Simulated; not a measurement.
# Timings for C2H2ClSi: PBE, CCSD(T) and more

C2H2ClSi has 6 atoms, and is taken here with a charge of −1 and with spin multiplicity 1. A run at the CCSD(T)/def2-TZVPPD level (207 basis functions) took 78 s, on 2 threads of an Intel Xeon Platinum 8175M (Skylake).

Neighbour distances include: C–Cl 1.77 Å, Si–C 1.90 to 1.96 Å, C–C 1.30 Å, Si–H 1.57 Å. Single points, computed with an electronic-structure code. Settings: def2-TZVPPD (207 functions). Hardware for each run: 2 threads of an Intel Xeon Platinum 8175M (Skylake).

| Method | Energy (hartree) | Correlation energy (hartree) | HOMO–LUMO gap (eV) | Wall time | Notes |
| --- | --- | --- | --- | --- | --- |
| PBE-D4 | −826.68010 | – | – | 5.0 s |  |
| r²SCAN-D4 | −827.00097 | – | – | 9.0 s |  |
| B3LYP-D4 | −827.15217 | – | – | 7.0 s |  |
| PBE0-D4 | −826.74128 | – | 3.74 | 6.5 s |  |
| ωB97M-V | −827.03169 | – | – | 16 s |  |
| CCSD(T) | −825.99582 | −0.70399 | – | 78 s | 12 frozen orbitals |

At the same numerical settings on the same kind of machine, r²SCAN-D4 took about 1.8 times as long as PBE-D4, ωB97M-V about 3.2 times and CCSD(T) about 16 times.

The CCSD(T) run was launched with `dft run in.yaml --threads 2 --pin off --events-out ev --progress --plain --max-ram 4352MiB`.

Times are wall-clock times, each measured once on a shared host, where other jobs can slow it. The times of the program are those of a development build of December 2026. Unless noted, its times include a search for a lower state from other starts. Results belong to these settings; their convergence is not shown here.
